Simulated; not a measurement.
# The cost of calculations on C7H7N2

C7H7N2 (SMILES Cc1cc(C#N)cc[nH+]1) has 16 atoms, and is taken here with a charge of +1 and with spin multiplicity 1. A run at the CCSD(T)/def2-SVP level (161 basis functions) took 62 s, on 4 threads of an Arm Neoverse V1.

Neighbour distances: C–N 1.16 to 1.36 Å, C–C 1.38 to 1.49 Å, N–H 1.02 Å, C–H 1.09 to 1.10 Å. Single points, run with an electronic-structure code. Hardware for each run: 4 threads of an Arm Neoverse V1.
- MP2 (def2-TZVPP, 377 functions; 9 frozen orbitals): 17 s; energy −379.43027 hartree, correlation energy −1.47275 hartree
- CCSD(T) (def2-SVP, 161 functions; 9 frozen orbitals): 62 s; energy −378.85788 hartree, correlation energy −1.32030 hartree

No cost ratio is given, since the runs differ in settings.

Another geometry was used too. Neighbour distances: C–N 1.14 to 1.34 Å, C–C 1.37 to 1.48 Å, N–H 1.02 Å, C–H 1.08 to 1.09 Å. Single point, computed with an electronic-structure code. Settings: def2-SVP (161 functions); no search from other starts. r²SCAN-D4 took 2.6 s on 4 threads of an Arm Neoverse V1. Result: energy −379.70215 hartree.

The CCSD(T)/def2-SVP run was launched with `dft run input.yaml --threads 4 --pin off --max-ram 7830MiB --events-out events.jsonl --progress --plain --runs-dir runs`.

Times are wall-clock times, each measured once on a shared host, where other jobs can slow it. The program was a development build of December 2026, and later builds may differ in speed. Unless noted, its times include a search for a lower state from other starts. The results hold for the settings shown, and need not be converged.
